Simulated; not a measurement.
# C3H4B at 2 levels of theory: results, times and hardware

C3H4B (SMILES B=C=C[CH2]) has 8 atoms, and is taken here as neutral and with spin multiplicity 2. A run at the r²SCAN-D4/def2-SVP level (76 basis functions) finished in 3.9 s, on 1 thread of an Intel Xeon Platinum 8175M (Skylake). Every run below took under ten seconds.

Neighbour distances: C–C 1.35 to 1.38 Å, B–C 1.36 Å, C–H 1.08 to 1.09 Å, B–H 1.14 Å. Single points, run with an electronic-structure code. Settings: unrestricted. Each one ran with 1 thread of an Intel Xeon Platinum 8175M (Skylake).

| Method | Basis | Energy (hartree) | Wall time | Notes |
| --- | --- | --- | --- | --- |
| r²SCAN-D4 | def2-SVP (76 functions) | −141.24010 | 3.9 s | no search from other starts |
| HF | STO-3G (24 functions) | −138.75086 | 0.52 s |  |

No cost ratio is given, since the runs differ in settings. ⟨S²⟩ of the unrestricted determinant reaches 1.24, against 0.75 for a pure spin state.

The r²SCAN-D4/def2-SVP run was launched with `dft run input.yaml --threads 1 --pin off --max-ram 2610MiB --events-out events.jsonl --progress --plain --runs-dir runs`.

Times are wall-clock times, each measured once on a shared host, where other jobs can slow it. The program was a development build of December 2026, and later builds may differ in speed. Unless noted, its times include a search for a lower state from other starts. Results belong to these settings; their convergence is not shown here.
